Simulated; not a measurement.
# Timings for C2H8AlSi: r²SCAN and PBE0

C2H8AlSi (SMILES [CH3][Al+][CH2][SiH3]) has 12 atoms, and is taken here with a charge of +1 and with spin multiplicity 3, which need not be its ground state. A run at the PBE0/def2-TZVPD level (232 basis functions) took 33 s, on 2 threads of an Arm Neoverse V1.

Neighbour distances: Si–C 1.94 Å, Al–C 1.91 to 1.92 Å, Si–H 1.50 Å, C–H 1.11 Å. Single point, run with an electronic-structure code. Settings: def2-TZVPD (232 functions); unrestricted. PBE0 took 33 s on 2 threads of an Arm Neoverse V1. Result: energy −612.21067 hartree.

Another geometry was used too. Neighbour distances: Si–C 1.98 Å, Al–C 1.95 to 1.96 Å, Si–H 1.46 to 1.47 Å, C–H 1.10 Å. Single point, computed with an electronic-structure code. Settings: def2-SVP (104 functions); unrestricted; no search from other starts. r²SCAN-D4 took 7.2 s on 2 threads of an Arm Neoverse V1. Result: energy −612.17173 hartree.

The PBE0/def2-TZVPD run was launched with `dft run input.yaml --threads 2 --pin off --max-ram 4350MiB --events-out events.jsonl --progress --plain --runs-dir runs`.

Times are wall-clock times, each measured once on a shared host, where other jobs can slow it. The program was a development build of December 2026, and later builds may differ in speed. Unless noted, its times include a search for a lower state from other starts. Results belong to these settings; their convergence is not shown here.
